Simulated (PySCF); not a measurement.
# C5H10GeSi at 2 levels of theory: results, times and hardware

C5H10GeSi (SMILES C#CC=[CH][GeH2][CH2][SiH3]) has 17 atoms, and is taken here as neutral and with spin multiplicity 1. An NMR calculation at the PBE0/pcSseg-1 level (200 basis functions) took 32 s in PySCF, on 1 thread of an Arm Neoverse V1. Every run below took under a minute.

Neighbour distances include: Ge–C 1.95 to 1.96 Å, Si–C 1.88 Å, C–C 1.21 to 1.42 Å, Ge–H 1.54 Å. NMR calculations, computed with PySCF 2.14.0 (with in-house routines). Settings: pcSseg-1 (200 functions); density fitting. Each run used 1 thread of an Arm Neoverse V1.

| Method | Mean C shielding (ppm) | Mean H shielding (ppm) | HOMO–LUMO gap (eV) | Wall time | Notes |
| --- | --- | --- | --- | --- | --- |
| CAM-B3LYP | 90.6 | 27.61 | 8.20 | 44 s |  |
| PBE0 | 93.0 | 27.35 | 5.88 | 32 s | continuum solvent, dimethylsulfoxide |

No ratio is drawn from the two times, since the runs differ in settings.

Each time is the wall time of a single run on a host shared with other jobs, which makes it rough. Results belong to these settings; their convergence is not shown here.
